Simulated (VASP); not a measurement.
# Timings for Ba2Fe2Se2OF2: LDA, r²SCAN and more

The system is a crystal of composition Ba2Fe2Se2OF2. A run at the r²SCAN+U level (9 atoms, 7×7×7 k mesh) needed 1.8 h in VASP, with 1 MPI rank on an Intel Xeon.

Cell: 9 atoms, space group I4/mmm, edges of 10.202 Å, angles of 156.3°, 156.3° and 33.8°, 19.08 Å³ per atom. Single points with forces and stress, run with VASP 6.6.1.
- LDA (plane waves to 520 eV with PAW (Ba_sv, F, Fe, O, Se); 10×10×10 mesh; spin-polarised; also populations and field gradients): 3.9 h with 1 MPI rank on an Intel Xeon; no gap, pressure −5.7 GPa, largest force 0.498 eV/Å, net moment 7.92 μB
- PBEsol (plane waves to 600 eV with PAW (Ba_sv, F, Fe, O, Se); 6×6×6 mesh; spin-polarised; also populations): 90 min with 1 MPI rank on an Intel Xeon (Emerald Rapids); no gap, pressure −2.6 GPa, largest force 0.345 eV/Å, net moment 8.00 μB
- r²SCAN+U (plane waves to 520 eV with PAW (Ba_sv, F, Fe, O, Se); 7×7×7 mesh; U = 3.1 eV on Fe; no spin polarisation; also fields on a grid): 1.8 h with 1 MPI rank on an Intel Xeon; gap 1.68 eV, pressure −3.0 GPa, largest force 0.994 eV/Å

No ratio to LDA is drawn for r²SCAN+U, since the runs differ in settings. The time of r²SCAN+U includes a first step with PBE, which took 26 min.

Each step of the r²SCAN+U run was launched with `mpirun -np 1 vasp_std > vasp.out`.

Each time is the wall time of a single run on a host shared with other jobs, which makes it rough. Gaps are read on the k mesh, which can miss the band edges. The results hold for the settings shown, and need not be converged.
